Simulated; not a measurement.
# C5H3FS: results and run times by method

C5H3FS (SMILES C#CC(=S)C(=C)F) has 10 atoms, and is taken here as neutral and with spin multiplicity 1. A run at the CCSD(T)/def2-SVP level (117 basis functions) needed 19 s, on 2 threads of an Arm Neoverse V1. Every run below took under a minute.

Neighbour distances: C–S 1.65 Å, C–F 1.33 Å, C–C 1.22 to 1.48 Å, C–H 1.07 to 1.09 Å. Single points, run with an electronic-structure code. Each one ran with 2 threads of an Arm Neoverse V1.

| Method | Basis | Energy (hartree) | Correlation energy (hartree) | Wall time | Notes |
| --- | --- | --- | --- | --- | --- |
| MP2 | def2-TZVPP (270 functions) | −689.24321 | −1.18591 | 12 s | 11 frozen orbitals |
| CCSD(T) | def2-SVP (117 functions) | −688.61015 | −1.03006 | 19 s | 11 frozen orbitals |

No cost ratio is given, since the runs differ in settings.

Another geometry was used too. Neighbour distances: C–S 1.64 Å, C–F 1.35 Å, C–C 1.20 to 1.46 Å, C–H 1.05 to 1.07 Å. Single point, computed with an electronic-structure code. Settings: def2-SVP (117 functions); no search from other starts. r²SCAN-D4 took 2.5 s on 2 threads of an Arm Neoverse V1. Result: energy −689.72335 hartree.

The CCSD(T)/def2-SVP run was launched with `dft run input.yaml --threads 2 --pin off --max-ram 4350MiB --events-out events.jsonl --progress --plain --runs-dir runs`.

Times are wall-clock times, each measured once on a shared host, where other jobs can slow it. The times of the program are those of a development build of December 2026. Unless noted, its times include a search for a lower state from other starts. The results hold for the settings shown, and need not be converged.
